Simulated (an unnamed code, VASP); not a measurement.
What PBE and HSE06 cost for LaY3O6

The system is a crystal of composition LaY3O6. A run at the HSE06 level (10 atoms, 4×4×2 k mesh) took 36 s in the unnamed code, on one NVIDIA H100 GPU and 2 threads of an AMD EPYC 7R13 (Zen 3).

Cell: 10 atoms, space group Pm, edges of 5.904, 3.696 and 6.546 Å, angles of 90°, 90.8° and 90°, 14.28 Å³ per atom. Single points with forces, stress and bands on a path, run with the unnamed code. Settings: no spin polarisation.

Method  Basis        k mesh  Gap (eV)  Pressure (GPa)  Largest force (eV/Å)  Wall time  Hardware                                            Notes
PBE     PAW, 420 eV  4×8×4   3.99      2.1             0.055                 27 s       2 threads, AMD EPYC 7R13 (Zen 3)                    also fields on a grid
r²SCAN  PAW, 500 eV  4×8×4   4.47      0.0             0.004                 37 s       2 threads, AMD EPYC 7R13 (Zen 3)                    also fields on a grid
HSE06   PAW, 420 eV  4×4×2   5.44      −1.2            0.164                 36 s       1 × NVIDIA H100 + 2 threads, AMD EPYC 7R13 (Zen 3)  also fields on a grid
PBE0    PAW, 420 eV  4×4×2   6.19      −1.1            0.152                 40 s       1 × NVIDIA H100 + 2 threads, AMD EPYC 7R13 (Zen 3)

No ratio to PBE is drawn for r²SCAN, HSE06 or PBE0, since the runs differ in hardware or settings.

Starting cell: 10 atoms, space group Pm, edges of 5.959, 3.712 and 6.562 Å, angles of 90°, 90.8° and 90°, 14.51 Å³ per atom. Relaxation of cell and atoms, run with VASP 6.6.1. Settings: plane waves to 660 eV with PAW (La, O, Y_sv); a 4×6×4 k mesh; no spin polarisation; r²SCAN. Result: relaxed volume 14.25 Å³/atom, gap 4.49 eV.

r²SCAN includes a first relaxation with PBE.

Each step of the r²SCAN (VASP) run was launched with:
    mpirun -np 1 vasp_std > vasp.out

Times are wall-clock times, each measured once on a host shared with other jobs, which makes it rough. Other jobs may have used the GPU too. The unnamed code was a development build of December 2026, and later builds may differ in speed. Gaps are read on the k mesh, which can miss the band edges. Results belong to these settings; their convergence is not shown here.
